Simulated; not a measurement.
How long does CCSD(T) take for CH5BOSSi?

CH5BOSSi has 10 atoms, and is taken here as neutral and with spin multiplicity 1. A run at the CCSD(T)/def2-TZVPP level (247 basis functions) took 91 s, on 4 threads of an Arm Neoverse V2. Every run below took under five minutes.

Neighbour distances include: C–S 1.72 Å, Si–O 1.81 Å, Si–C 2.26 Å, B–Si 2.01 Å. Single points, computed with an electronic-structure code. Each run used 4 threads of an Arm Neoverse V2.

Method     Basis                       Energy (hartree)  Correlation energy (hartree)  HOMO–LUMO gap (eV)  Dipole (D)  Wall time  Notes
PBE-D4     def2-TZVPP (247 functions)  −828.45217        –                             3.45                1.36        2.0 s      also forces
r²SCAN-D4  def2-TZVPP (247 functions)  −828.80728        –                             3.81                1.34        3.8 s      also forces
PBE0-D4    def2-TZVPP (247 functions)  −828.51627        –                             5.46                –           2.4 s
ωB97M-V    def2-TZVPP (247 functions)  −828.83409        –                             9.66                1.49        9.5 s      also forces
ωB97X-V    def2-TZVPP (247 functions)  −828.78322        –                             9.90                –           6.5 s
B2PLYP     def2-TZVPP (247 functions)  −828.57150        –                             –                   –           4.7 s      13 frozen orbitals
MP2        def2-QZVPP (461 functions)  −827.72410        −0.85951                      –                   –           16 s       13 frozen orbitals
CCSD(T)    def2-TZVPP (247 functions)  −827.72449        −0.88635                      –                   –           91 s       13 frozen orbitals

At the same numerical settings on the same kind of machine, r²SCAN-D4/def2-TZVPP took about 1.9 times as long as PBE-D4/def2-TZVPP, and ωB97M-V/def2-TZVPP about 4.8 times. No ratio to PBE-D4/def2-TZVPP is drawn for the other higher levels, since the runs differ in settings.

The CCSD(T)/def2-TZVPP run was launched with:
    dft run in.yaml --threads 4 --pin off --events-out ev --progress --plain --max-ram 10444MiB

Each time is the wall time of a single run on a shared host, where other jobs can slow it. The program was a development build of December 2026, and later builds may differ in speed. Unless noted, its times include a search for a lower state from other starts. Results belong to these settings; their convergence is not shown here.
